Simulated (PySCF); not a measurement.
# C3H3DyO2 at 2 levels of theory: results, times and hardware

C3H3DyO2 has 9 atoms, and is taken here with a charge of +3 and with spin multiplicity 1. A run at the TPSSh level (115 basis functions) needed 11 s in PySCF, on 2 threads of an Arm Neoverse V1, building on an earlier run. Every run below took under a minute.

Neighbour distances include: Dy–O 1.93 Å, Dy–C 3.07 Å, C–O 1.34 Å, C–C 1.40 Å. Single points with forces, computed with PySCF 2.14.0. Settings: Dy lcecp-2-SVP with ECP54, O def2-SVP, C def2-SVP, H def2-SVP (115 functions); density fitting; 8 f electrons in the core, outside the multiplicity; started from an earlier run. Each run used 2 threads of an Arm Neoverse V1.

| Method | Energy (hartree) | HOMO–LUMO gap (eV) | Wall time |
| --- | --- | --- | --- |
| TPSS | −309.14213 | 1.99 | 14 s |
| TPSSh | −309.09534 | 2.65 | 11 s |

No ratio is drawn from the two times, because of a start from an earlier run.

The TPSSh run was launched with `OMP_NUM_THREADS=2 python run.py`.

Each time is the wall time of a single run on a shared host, where other jobs can slow it. The results hold for the settings shown, and need not be converged.
